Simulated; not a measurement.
# WSi6: results and run times by method

WSi6 has 7 atoms, and is taken here with a charge of +1 and with spin multiplicity 2. A run at the CCSD(T)/def2-SVP level (140 basis functions) finished in 64 s, on 4 threads of an Arm Neoverse V2, building on an earlier run.

Neighbour distances: W–Si 2.29 to 2.33 Å, Si–Si 2.30 to 2.72 Å. Single points, computed with an electronic-structure code. Settings: unrestricted; no search from other starts; core potential; started from an earlier run. Each run used 4 threads of an Arm Neoverse V2.

| Method | Basis | Energy (hartree) | Correlation energy (hartree) | Wall time | Notes |
| --- | --- | --- | --- | --- | --- |
| PBE-D4 | def2-TZVP (262 functions) | −1802.98611 | – | 9.5 s | also forces |
| revPBE-D4 | def2-TZVP (262 functions) | −1803.55381 | – | 8.5 s |  |
| r²SCAN-D4 | def2-TZVP (262 functions) | −1803.64895 | – | 27 s |  |
| HF | def2-TZVP (262 functions) | −1799.60160 | – | 74 s |  |
| PBE0-D4 | def2-TZVP (262 functions) | −1803.04242 | – | 33 s |  |
| r²SCAN0-D4 | def2-TZVP (262 functions) | −1803.53929 | – | 2.1 min |  |
| MP2 | def2-TZVP (262 functions) | −1800.60238 | −1.00075 | 15 s | 30 frozen orbitals |
| CCSD(T) | def2-SVP (140 functions) | −1799.92569 | −0.94772 | 64 s | 30 frozen orbitals |

No ratio to PBE-D4/def2-TZVP is drawn for the higher levels, since the runs differ in settings. ⟨S²⟩ of the unrestricted determinant reaches 2.72, against 0.75 for a pure spin state. The T1 diagnostic reaches 0.086, so coupled cluster is less dependable here than usual.

The CCSD(T)/def2-SVP run was launched with `dft run in.yaml --threads 4 --pin off --events-out ev --progress --plain --max-ram 4787MiB`.

Each time is the wall time of a single run on a shared host, where other jobs can slow it. The program was a development build of December 2026, and later builds may differ in speed. Results belong to these settings; their convergence is not shown here.
